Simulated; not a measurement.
# C4H11GaO: results and run times by method

C4H11GaO (SMILES C[CH2][GaH][CH2]OC) has 17 atoms, and is taken here as neutral and with spin multiplicity 1. A run at the r²SCAN-D4/def2-SVP level (157 basis functions) needed 6.6 s, on 2 threads of an Intel Xeon at 2.5 GHz (Skylake/Cascade Lake).

Neighbour distances include: Ga–C 2.06 to 2.09 Å, C–O 1.39 to 1.43 Å, C–C 1.53 Å, Ga–H 1.63 Å. Single points, run with an electronic-structure code. Each one ran with 2 threads of an Intel Xeon at 2.5 GHz (Skylake/Cascade Lake).
- r²SCAN-D4 (def2-SVP, 157 functions; no search from other starts): 6.6 s; energy −2158.50674 hartree, HOMO–LUMO gap 3.57 eV
- HF (STO-3G, 54 functions): 4.8 s; energy −2130.70535 hartree

No ratio is drawn from the two times, since the runs differ in settings.

The r²SCAN-D4/def2-SVP run was launched with `dft run input.yaml --threads 2 --pin off --max-ram 5220MiB --events-out events.jsonl --progress --plain --runs-dir runs`.

Times are wall-clock times, each measured once on a shared host, where other jobs can slow it. The program was a development build of December 2026, and later builds may differ in speed. Unless noted, its times include a search for a lower state from other starts. The results hold for the settings shown, and need not be converged.
